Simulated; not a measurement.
# The cost of calculations on C5H8BN

C5H8BN (SMILES BC1=CC=CC1N) has 15 atoms, and is taken here as neutral and with spin multiplicity 1. A run at the r²SCAN-D4/def2-SVP level (138 basis functions) needed 9.0 s, on 2 threads of an Intel Xeon at 2.5 GHz (Skylake/Cascade Lake). Every run below took under ten seconds.

Neighbour distances include: C–N 1.45 Å, C–C 1.34 to 1.52 Å, B–C 1.53 Å, N–H 1.01 Å. Single points, computed with an electronic-structure code. Each one ran with 2 threads of an Intel Xeon at 2.5 GHz (Skylake/Cascade Lake).
- r²SCAN-D4 (def2-SVP, 138 functions; no search from other starts): 9.0 s; energy −274.51348 hartree, HOMO–LUMO gap 2.74 eV
- HF (STO-3G, 43 functions): 1.9 s; energy −269.71703 hartree

No cost ratio is given, since the runs differ in settings.

The r²SCAN-D4/def2-SVP run was launched with `dft run input.yaml --threads 2 --pin off --max-ram 5220MiB --events-out events.jsonl --progress --plain --runs-dir runs`.

Each time is the wall time of a single run on a host shared with other jobs, which makes it rough. The program was a development build of December 2026, and later builds may differ in speed. Unless noted, its times include a search for a lower state from other starts. The results hold for the settings shown, and need not be converged.
